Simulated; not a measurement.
CH6FGeNSi: results and run times by method

CH6FGeNSi has 11 atoms, and is taken here with a charge of +1 and with spin multiplicity 2. A run at the PBE0/def2-TZVPD level (265 basis functions) took 11 s, on 4 threads of an Intel Xeon 6975P-C (Granite Rapids).

Neighbour distances include: Ge–Si 2.39 Å, Ge–F 1.76 Å, Si–C 1.90 Å, C–N 1.27 Å. Single point, computed with an electronic-structure code. Settings: def2-TZVPD (265 functions); restricted open-shell; density fitting. PBE0 took 11 s on 4 threads of an Intel Xeon 6975P-C (Granite Rapids). Result: energy −2561.96152 hartree.

Another geometry was used too. Neighbour distances include: Ge–Si 2.39 Å, Ge–F 1.73 Å, Si–C 1.88 Å, C–N 1.17 Å. No bond of normal length joins CH5FGeNSi and H, which come within 1.81 Å. The geometry need not be a minimum. Single point with forces, run with an electronic-structure code. Settings: def2-TZVP (214 functions); unrestricted; density fitting. B97M-V took 13 s on 4 threads of an Intel Xeon 6975P-C (Granite Rapids). Result: energy −2561.98110 hartree.

The PBE0/def2-TZVPD run was launched with:
    dft run in.yaml --threads 4 --pin off --events-out ev --progress --plain --max-ram 10444MiB

Each time is the wall time of a single run on a host shared with other jobs, which makes it rough. The program was a development build of December 2026, and later builds may differ in speed. Unless noted, its times include a search for a lower state from other starts. The results hold for the settings shown, and need not be converged.
